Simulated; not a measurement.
# The cost of calculations on Si3H6O

Si3H6O (SMILES [SiH3][SiH]1O[SiH2]1) has 10 atoms, and is taken here as neutral and with spin multiplicity 1. A run at the CCSD(T)/def2-TZVPP level (241 basis functions) took 7.5 min, on 2 threads of an Arm Neoverse V2.

Neighbour distances: Si–Si 2.20 to 2.33 Å, Si–O 1.69 to 1.71 Å, Si–H 1.48 to 1.49 Å. Single points, computed with an electronic-structure code. Each run used 2 threads of an Arm Neoverse V2.

| Method | Basis | Energy (hartree) | Correlation energy (hartree) | HOMO–LUMO gap (eV) | Dipole (D) | Wall time | Notes |
| --- | --- | --- | --- | --- | --- | --- | --- |
| BLYP-D4 | def2-TZVPP (241 functions) | −947.37705 | – | 3.85 | – | 3.2 s |  |
| revPBE-D4 | def2-TZVPP (241 functions) | −947.20346 | – | 3.87 | – | 3.3 s |  |
| B97M-V | def2-TZVPP (241 functions) | −947.14480 | – | 4.17 | – | 16 s |  |
| r²SCAN-D4 | def2-TZVPP (241 functions) | −947.27242 | – | 4.25 | 1.10 | 7.5 s | also forces |
| HSE06-D4 | def2-TZVPP (241 functions) | −946.91949 | – | 4.93 | – | 5.5 s |  |
| PBE0-D4 | def2-TZVPP (241 functions) | −946.94342 | – | 5.69 | – | 5.5 s |  |
| r²SCAN0-D4 | def2-TZVPP (241 functions) | −947.24793 | – | 5.93 | – | 8.5 s |  |
| B2PLYP | def2-TZVPP (241 functions) | −946.97073 | – | – | – | 8.5 s | 16 frozen orbitals |
| MP2 | def2-QZVPP (447 functions) | −945.91175 | −0.64705 | – | – | 27 s | 16 frozen orbitals |
| RPA@PBE | def2-TZVPP (241 functions) | −946.24388 | −1.07746 | – | – | 6.0 s | 16 frozen orbitals |
| CCSD(T) | def2-TZVPP (241 functions) | −945.91239 | −0.67877 | – | – | 7.5 min | 16 frozen orbitals |

With matching settings and hardware, B2PLYP/def2-TZVPP took about 2.6 times as long as BLYP-D4/def2-TZVPP, RPA@PBE/def2-TZVPP about 1.8 times and CCSD(T)/def2-TZVPP about 140 times. No ratio to BLYP-D4/def2-TZVPP is drawn for r²SCAN-D4/def2-TZVPP or MP2/def2-QZVPP, since the runs differ in settings.

The CCSD(T)/def2-TZVPP run was launched with `dft run in.yaml --threads 2 --pin off --events-out ev --progress --plain --max-ram 4352MiB`.

Times are wall-clock times, each measured once on a host shared with other jobs, which makes it rough. The times of the program are those of a development build of December 2026. Unless noted, its times include a search for a lower state from other starts. The results hold for the settings shown, and need not be converged.
